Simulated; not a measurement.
How long does G₀W₀@PBE take for CaCdS2?

The system is a crystal of composition CaCdS2. A run at the G₀W₀@PBE level (4 atoms, 4×4×4 k mesh) took 2.6 min, on 2 threads of an Arm Neoverse V2. Every run below took under five minutes.

Cell: 4 atoms, space group R-3m, edges of 6.752 Å, angles of 34.2°, 21.66 Å³ per atom. Single points, run with an electronic-structure code. Settings: no spin polarisation.

Method    Basis        k mesh  Gap (eV)  Pressure (GPa)  Largest force (eV/Å)  Wall time  Hardware                                        Notes
PBE       PAW, 420 eV  8×8×8   2.32      1.1             0.047                 5.1 s      2 threads, Arm Neoverse V2                      also forces, stress and bands on a path
r²SCAN    PAW, 500 eV  8×8×8   2.98      0.0             0.000                 9.8 s      2 threads, Arm Neoverse V2                      also forces, stress and bands on a path
HSE06     PAW, 420 eV  4×4×4   3.39      0.1             0.014                 14 s       4 threads, Intel Xeon 6975P-C (Granite Rapids)  also forces and stress
HSE06     PAW, 420 eV  6×6×6   3.38      0.0             0.022                 3.5 min    2 threads, Arm Neoverse V2                      also forces, stress and bands on a path
PBE0      PAW, 420 eV  6×6×6   4.05      −0.1            0.025                 3.4 min    2 threads, Arm Neoverse V2                      also forces, stress, bands on a path and fields on a grid
G₀W₀@PBE  PAW, 420 eV  4×4×4   3.29      –               –                     2.6 min    2 threads, Arm Neoverse V2                      258 empty bands; screening to 120 eV; contour deformation

No ratio to PBE is drawn for the higher levels, since the runs differ in hardware or settings. The 3.29 eV of G₀W₀@PBE is a quasiparticle gap; its starting point has 2.32 eV.

Starting cell: 4 atoms, space group R-3m, edges of 6.772 Å, angles of 34.3°, 22.00 Å³ per atom. Relaxation of cell and atoms, computed with an electronic-structure code. Further output: fields on a grid. Settings: plane waves to 500 eV with PAW; an 8×8×8 k mesh; no spin polarisation. r²SCAN took 46 s on 2 threads of an Arm Neoverse V2. Result: relaxed volume 21.66 Å³/atom, gap 2.98 eV.

The G₀W₀@PBE run was launched with:
    dft run input.yaml --threads 2 --pin off --max-ram 2211MiB --backend cpu --events-out ev --progress --plain --runs-dir out

Each time is the wall time of a single run on a shared host, where other jobs can slow it. The program was a development build of December 2026, and later builds may differ in speed. Gaps are read on the k mesh, which can miss the band edges. The results hold for the settings shown, and need not be converged.
